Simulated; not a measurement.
# AgSe2 at 3 levels of theory: results, times and hardware

AgSe2 has 3 atoms, and is taken here with a charge of −1 and with spin multiplicity 1. A run at the PBE0-D4/def2-TZVPD level (154 basis functions) needed 2.7 s, on 4 threads of an Arm Neoverse V2, building on an earlier run. Every run below took under ten seconds.

Neighbour distances: Ag–Se 2.49 Å, Se–Se 2.26 Å. Single points, computed with an electronic-structure code. Settings: def2-TZVPD (154 functions); no search from other starts; core potential; started from an earlier run. Hardware for each run: 4 threads of an Arm Neoverse V2.

| Method | Energy (hartree) | HOMO–LUMO gap (eV) | Wall time |
| --- | --- | --- | --- |
| PBE-D4 | −4949.50805 | 0.22 | 1.6 s |
| r²SCAN-D4 | −4950.22901 | 0.34 | 3.6 s |
| PBE0-D4 | −4949.62763 | 1.51 | 2.7 s |

No ratio to PBE-D4 is drawn for r²SCAN-D4 or PBE0-D4, because of a start from an earlier run. The highest filled level lies above zero in at least one run, where the extra charge is then held only by the finite basis.

The PBE0-D4 run was launched with `dft run in.yaml --threads 4 --pin off --events-out ev --progress --plain --max-ram 3916MiB`.

Times are wall-clock times, each measured once on a shared host, where other jobs can slow it. The program was a development build of December 2026, and later builds may differ in speed. Results belong to these settings; their convergence is not shown here.
